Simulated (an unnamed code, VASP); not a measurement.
# GaAl5Sb6: results and run times by method

The system is an interface cell of composition GaAl5Sb6.

Cell: 12 atoms, edges of 4.323, 4.323 and 18.534 Å, angles of 90°. Single points with forces and stress, run with VASP 6.6.1. Settings: no spin polarisation. Hardware for each run: 1 MPI rank on an AMD EPYC (Zen 5).

| Method | Basis | k mesh | Gap (eV) | Largest force (eV/Å) | Wall time | Notes |
| --- | --- | --- | --- | --- | --- | --- |
| PBEsol | PAW (Al, Ga_d, Sb), 400 eV | 6×6×1 | 0.97 | 0.024 | 1.9 min | also fields on a grid |
| r²SCAN | PAW (Al, Ga_d, Sb), 440 eV | 4×4×1 | 1.33 | 0.023 | 4.6 min |  |

No cost ratio is given, since the runs differ in settings. The time of r²SCAN includes a first step with PBE, which took 64 s.

The cell is the same as above. Single point with forces, populations and analysis of states, computed with the unnamed code. Settings: plane waves to 420 eV with PAW; a 4×4×1 k mesh; noncollinear spin. HSE06+SOC result: gap 1.45 eV, largest force 0.062 eV/Å.

Each step of the r²SCAN run was launched with `mpirun -np 1 vasp_std > vasp.out`.

Times are wall-clock times, each measured once on a shared host, where other jobs can slow it. The unnamed code was a development build of December 2026. Gaps lie between the cell's highest filled and lowest empty level on the k mesh. Results belong to these settings; their convergence is not shown here.
